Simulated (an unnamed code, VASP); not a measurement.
BeAuCl3 at 2 levels of theory: results, times and hardware

The system is a crystal of composition BeAuCl3. A relaxation of cell and atoms at the r²SCAN+rVV10 level (10 atoms, 4×4×4 k mesh) needed 84 s in the unnamed code, on 4 threads of an Arm Neoverse V2.

Starting cell: 10 atoms, space group R3c, edges of 7.125 Å, angles of 53.1°, 21.43 Å³ per atom. Relaxation of cell and atoms, run with the unnamed code. Settings: plane waves to 500 eV with PAW; a 4×4×4 k mesh; no spin polarisation. r²SCAN+rVV10 took 84 s on 4 threads of an Arm Neoverse V2. Result: relaxed volume 21.50 Å³/atom, gap 2.86 eV.

The cell is the same as at the start above. Single point with forces, stress and fields on a grid, run with VASP 6.6.1. Settings: plane waves to 600 eV with PAW (Au, Be, Cl); a 4×4×4 k mesh; no spin polarisation; PBEsol. Result: gap 2.31 eV, pressure 0.0 GPa, largest force 0.013 eV/Å.

The r²SCAN+rVV10 run was launched with:
    dft run input.yaml --threads 4 --pin off --max-ram 4608MiB --backend cpu --events-out ev --progress --plain --runs-dir out

Each time is the wall time of a single run on a shared host, where other jobs can slow it. The unnamed code was a development build of December 2026, and later builds may differ in speed. Gaps are read on the k mesh, which can miss the band edges. Results belong to these settings; their convergence is not shown here.
